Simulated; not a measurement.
# Timings for Ga2TeBr4: PBE and r²SCAN

The system is a periodic cell of composition Ga2TeBr4. A run at the r²SCAN level (7 atoms, 6×6×4 k mesh) took 73 s, on 1 thread of an Intel Xeon 6975P-C (Granite Rapids), building on an earlier run. Every run below took under five minutes.

Cell: 7 atoms, space group P1, edges of 6.315, 6.390 and 6.780 Å, angles of 108.8°, 95.2° and 101.5°, 35.74 Å³ per atom. Single points, computed with an electronic-structure code. Settings: a 6×6×4 k mesh; no spin polarisation; started from an earlier run. Hardware for each run: 1 thread of an Intel Xeon 6975P-C (Granite Rapids).

| Method | Basis | Gap (eV) | Wall time | Notes |
| --- | --- | --- | --- | --- |
| PBE | PAW, 420 eV | 1.64 | 2.3 min | also bands on a path |
| r²SCAN | PAW, 500 eV | 1.92 | 73 s | also analysis of states |

No cost ratio is given, since the runs differ in settings.

The r²SCAN run was launched with `dft run input.yaml --threads 1 --pin off --max-ram 2560MiB --backend cpu --events-out ev --progress --plain --runs-dir out`.

Times are wall-clock times, each measured once on a host shared with other jobs, which makes it rough. The program was a development build of December 2026, and later builds may differ in speed. Gaps are read on the k mesh, which can miss the band edges. The results hold for the settings shown, and need not be converged.
